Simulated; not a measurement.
# How long does CCSD take for N2?

N2 has 2 atoms, and is taken here with a charge of +1 and with spin multiplicity 4, which need not be its ground state. A run at the CCSD/def2-SVP level (28 basis functions) needed 0.30 s, on 1 thread of an Arm Neoverse V2. Every run below took under a minute.

Neighbour distances: N–N 1.27 Å. Single points, computed with an electronic-structure code.

| Method | Basis | Energy (hartree) | Correlation energy (hartree) | Wall time | Hardware | Notes |
| --- | --- | --- | --- | --- | --- | --- |
| BLYP | cc-pVTZ (60 functions) | −108.78995 | – | 4.3 s | 1 thread, Arm Neoverse V1 | unrestricted |
| PBE | cc-pVTZ (60 functions) | −108.67829 | – | 3.3 s | 1 thread, Arm Neoverse V1 | unrestricted |
| r²SCAN | cc-pVTZ (60 functions) | −108.74409 | – | 6.0 s | 1 thread, Arm Neoverse V1 | unrestricted; also forces |
| HF | cc-pVTZ (60 functions) | −108.30464 | – | 1.2 s | 1 thread, Arm Neoverse V1 | unrestricted |
| B3LYP | cc-pVTZ (60 functions) | −108.79087 | – | 2.2 s | 1 thread, Arm Neoverse V1 | unrestricted |
| HSE06 | 6-31G (18 functions) | −108.58666 | – | 1.2 s | 1 thread, Arm Neoverse V2 | unrestricted |
| PBE0 | cc-pVTZ (60 functions) | −108.66985 | – | 2.4 s | 1 thread, Arm Neoverse V1 | unrestricted; also forces |
| B2PLYP | cc-pVTZ (60 functions) | −108.70757 | – | 2.6 s | 1 thread, Arm Neoverse V1 | 2 frozen orbitals; unrestricted |
| MP2 | 6-31G (18 functions) | −108.30859 | −0.10776 | 0.39 s | 1 thread, Arm Neoverse V2 | 2 frozen orbitals; unrestricted |
| RPA@PBE | cc-pVTZ (60 functions) | −108.75823 | −0.50732 | 4.5 s | 1 thread, Arm Neoverse V1 | 2 frozen orbitals; unrestricted |
| SC-NEVPT2(5,5) | cc-pVDZ (28 functions) | −108.50570 | – | 0.39 s | 1 thread, Arm Neoverse V2 | frozen core; restricted open-shell; density fitting |
| CCSD | def2-SVP (28 functions) | −108.36331 | −0.27238 | 0.30 s | 1 thread, Arm Neoverse V2 | no frozen orbitals; unrestricted; no search from other starts |
| full CI | 6-31G (18 functions) | −108.40919 | – | 25 s | 1 thread, Arm Neoverse V2 | 2 frozen orbitals; restricted open-shell |
| full CI | 6-31G (18 functions) | −108.40919 | – | 39 s | 1 × NVIDIA H100 + 1 thread, AMD EPYC 7R13 (Zen 3) | 2 frozen orbitals; restricted open-shell |

No ratio to PBE/cc-pVTZ is drawn for the higher levels, because of different hardware or settings or searches for a lower state. ⟨S²⟩ of the unrestricted determinant reaches 4.25, against 3.75 for a pure spin state.

The CCSD/def2-SVP run was launched with `dft run in.yaml --threads 1 --pin off --events-out ev --progress --plain --max-ram 2393MiB`.

Times are wall-clock times, each measured once on a shared host, where other jobs can slow it. Other jobs may have used the GPU too. The program was a development build of December 2026, and later builds may differ in speed. Unless noted, its times include a search for a lower state from other starts. Results belong to these settings; their convergence is not shown here.
